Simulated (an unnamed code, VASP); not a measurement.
# Timings for SnSeS: PBE, HSE06 and more

The system is a slab of composition SnSeS. A run at the HSE06 level (3 atoms, 6×6×1 k mesh) finished in 67 s in the unnamed code, on one NVIDIA H100 GPU and 2 threads of an AMD EPYC 7R13 (Zen 3).

Cell: 3 atoms, edges of 3.673, 3.673 and 30.329 Å, angles of 90°, 90° and 120°. Single points with forces, stress and bands on a path, computed with the unnamed code. Settings: no spin polarisation.
- PBE (plane waves to 420 eV with PAW; 12×12×1 mesh): 7.0 s on 2 threads of an AMD EPYC 7R13 (Zen 3); gap 0.23 eV, largest force 0.307 eV/Å
- r²SCAN (plane waves to 500 eV with PAW; 12×12×1 mesh): 16 s on 2 threads of an AMD EPYC 7R13 (Zen 3); gap 0.48 eV, largest force 0.000 eV/Å
- HSE06 (plane waves to 420 eV with PAW; 6×6×1 mesh): 67 s on one NVIDIA H100 GPU and 2 threads of an AMD EPYC 7R13 (Zen 3); gap 0.84 eV, largest force 0.213 eV/Å

No ratio to PBE is drawn for r²SCAN or HSE06, since the runs differ in hardware or settings.

The cell is the same as above. Single points with forces and stress, computed with VASP 6.6.1. Settings: a 6×6×1 k mesh; no spin polarisation.
- PBE (plane waves to 400 eV with PAW (S, Se, Sn_d); also fields on a grid): gap 0.22 eV, largest force 0.304 eV/Å
- r²SCAN (plane waves to 440 eV with PAW (S, Se, Sn_d)): gap 0.47 eV, largest force 0.009 eV/Å
- HSE06 (plane waves to 400 eV with PAW (S, Se, Sn_d); also fields on a grid): gap 0.85 eV, largest force 0.228 eV/Å

The gap is 0.63 eV wider with HSE06 than with PBE.

Each step of the HSE06 (VASP) run was launched with `mpirun -np 1 vasp_std > vasp.out`.

Each time is the wall time of a single run on a host shared with other jobs, which makes it rough. Other jobs may have used the GPU too. The times of the unnamed code are those of a development build of December 2026. Gaps lie between the cell's highest filled and lowest empty level on the k mesh. The results hold for the settings shown, and need not be converged.
